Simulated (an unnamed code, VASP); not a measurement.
# Timings for LiMg3: PBE and r²SCAN

The system is a crystal of composition LiMg3. A relaxation of cell and atoms at the r²SCAN-D3(BJ) level (4 atoms, 5×5×5 k mesh) took 2.8 min in VASP, with 1 MPI rank on an Intel Xeon.

Starting cell: 4 atoms, space group Pm-3m, edges of 4.411 Å, angles of 90°, 21.46 Å³ per atom. Relaxation of cell and atoms, run with VASP 6.6.1. Settings: plane waves to 830 eV with PAW (Li_sv, Mg); a 5×5×5 k mesh; no spin polarisation. r²SCAN-D3(BJ) took 2.8 min with 1 MPI rank on an Intel Xeon. Result: relaxed volume 20.79 Å³/atom, no gap.

The time of r²SCAN-D3(BJ) includes a first relaxation with PBE, which took 19 s.

The starting cell is the same as at the start above. Relaxation of cell and atoms, run with the unnamed code. Further output: fields on a grid. Settings: plane waves to 420 eV with PAW; an 8×8×8 k mesh; no spin polarisation; PBE. Result: relaxed volume 22.00 Å³/atom, no gap.

Each step of the r²SCAN-D3(BJ) run was launched with `mpirun -np 1 vasp_std > vasp.out`.

Each time is the wall time of a single run on a shared host, where other jobs can slow it. The results hold for the settings shown, and need not be converged.
